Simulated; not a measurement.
Al2N2 at 10 levels of theory: results, times and hardware

Al2N2 has 4 atoms, and is taken here as neutral and with spin multiplicity 5, which need not be its ground state. A run at the CCSD(T)/def2-TZVPP level (146 basis functions) took 12 s, on 4 threads of an Intel Xeon Platinum 8581C (Emerald Rapids), building on an earlier run.

Neighbour distances: Al–Al 2.48 Å, Al–N 2.06 to 2.07 Å, N–N 1.26 Å. Single points, computed with an electronic-structure code. Settings: unrestricted; no search from other starts; started from an earlier run. Hardware for each run: 4 threads of an Intel Xeon Platinum 8581C (Emerald Rapids).

Method      Basis                       Energy (hartree)  Correlation energy (hartree)  Wall time  Notes
BLYP-D4     def2-TZVP (136 functions)   −594.27644        –                             0.80 s
PBE-D4      def2-TZVP (136 functions)   −593.89796        –                             0.90 s
r²SCAN-D4   def2-TZVP (136 functions)   −594.17204        –                             1.6 s
HF          def2-TZVP (136 functions)   −592.66321        –                             1.4 s
PBE0-D4     def2-TZVP (136 functions)   −593.92789        –                             1.1 s
r²SCAN0-D4  def2-TZVP (136 functions)   −594.13841        –                             2.0 s
ωB97M-V     def2-TZVP (136 functions)   −594.20564        –                             3.0 s
MP2         def2-TZVP (136 functions)   −593.13144        −0.46822                      1.2 s      12 frozen orbitals
RPA@PBE     def2-TZVP (136 functions)   −593.40444        −0.79703                      1.3 s      12 frozen orbitals
CCSD(T)     def2-TZVPP (146 functions)  −593.18244        −0.51903                      12 s       12 frozen orbitals

No ratio to PBE-D4/def2-TZVP is drawn for the higher levels, because of different settings or a start from an earlier run.

The CCSD(T)/def2-TZVPP run was launched with:
    dft run in.yaml --threads 4 --pin off --events-out ev --progress --plain --max-ram 3916MiB

Each time is the wall time of a single run on a shared host, where other jobs can slow it. The times of the program are those of a development build of December 2026. Results belong to these settings; their convergence is not shown here.
